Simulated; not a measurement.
# Timings for Ga4As3P: PBE, HSE06 and more

The system is a crystal of composition Ga4As3P. A run at the HSE06 level (8 atoms, 4×4×4 k mesh) needed 5.0 min, on 4 threads of an Arm Neoverse V1.

Cell: 8 atoms, space group R3m, edges of 13.157 Å, angles of 17.4°, 22.10 Å³ per atom. Single points with forces, stress and bands on a path, run with an electronic-structure code. Settings: no spin polarisation. Hardware for each run: 4 threads of an Arm Neoverse V1.

| Method | Basis | k mesh | Gap (eV) | Pressure (GPa) | Largest force (eV/Å) | Wall time |
| --- | --- | --- | --- | --- | --- | --- |
| PBE | PAW, 420 eV | 8×8×8 | 0.72 | 2.7 | 0.053 | 30 s |
| r²SCAN | PAW, 500 eV | 8×8×8 | 1.20 | 0.0 | 0.004 | 45 s |
| HSE06 | PAW, 420 eV | 4×4×4 | 1.63 | 0.8 | 0.013 | 5.0 min |
| PBE0 | PAW, 420 eV | 4×4×4 | 2.26 | 0.6 | 0.014 | 5.1 min |

No ratio to PBE is drawn for r²SCAN, HSE06 or PBE0, since the runs differ in settings.

Starting cell: 8 atoms, space group R3m, edges of 13.330 Å, angles of 17.3°, 22.95 Å³ per atom. Relaxation of cell and atoms, run with an electronic-structure code. Settings: plane waves to 500 eV with PAW; a 6×6×6 k mesh; no spin polarisation. r²SCAN took 84 s on 4 threads of an Arm Neoverse V1. Result: relaxed volume 22.10 Å³/atom, gap 1.20 eV.

The HSE06 run was launched with `dft run input.yaml --threads 4 --pin off --max-ram 6451MiB --backend cpu --events-out ev --progress --plain --runs-dir out`.

Each time is the wall time of a single run on a shared host, where other jobs can slow it. The times of the program are those of a development build of December 2026. Gaps are read on the k mesh, which can miss the band edges. The results hold for the settings shown, and need not be converged.
